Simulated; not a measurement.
# How long does r²SCAN take for CH4BISi?

CH4BISi (SMILES CB[Si]I) has 8 atoms, and is taken here as neutral and with spin multiplicity 1. A run at the r²SCAN-D4/def2-SVP level (92 basis functions) needed 4.8 s, on 1 thread of an Intel Xeon at 2.5 GHz (Skylake/Cascade Lake). Every run below took under ten seconds.

Neighbour distances include: Si–I 2.52 Å, B–Si 1.92 Å, B–C 1.58 Å, C–H 1.09 Å. Single points, computed with an electronic-structure code. Each run used 1 thread of an Intel Xeon at 2.5 GHz (Skylake/Cascade Lake).
- r²SCAN-D4 (def2-SVP, 92 functions; no search from other starts; core potential): 4.8 s; energy −652.42287 hartree
- HF (STO-3G, 50 functions): 1.6 s; energy −7200.38233 hartree

No cost ratio is given, since the runs differ in settings.

The r²SCAN-D4/def2-SVP run was launched with `dft run input.yaml --threads 1 --pin off --max-ram 2610MiB --events-out events.jsonl --progress --plain --runs-dir runs`.

Each time is the wall time of a single run on a host shared with other jobs, which makes it rough. The program was a development build of December 2026, and later builds may differ in speed. Unless noted, its times include a search for a lower state from other starts. Results belong to these settings; their convergence is not shown here.
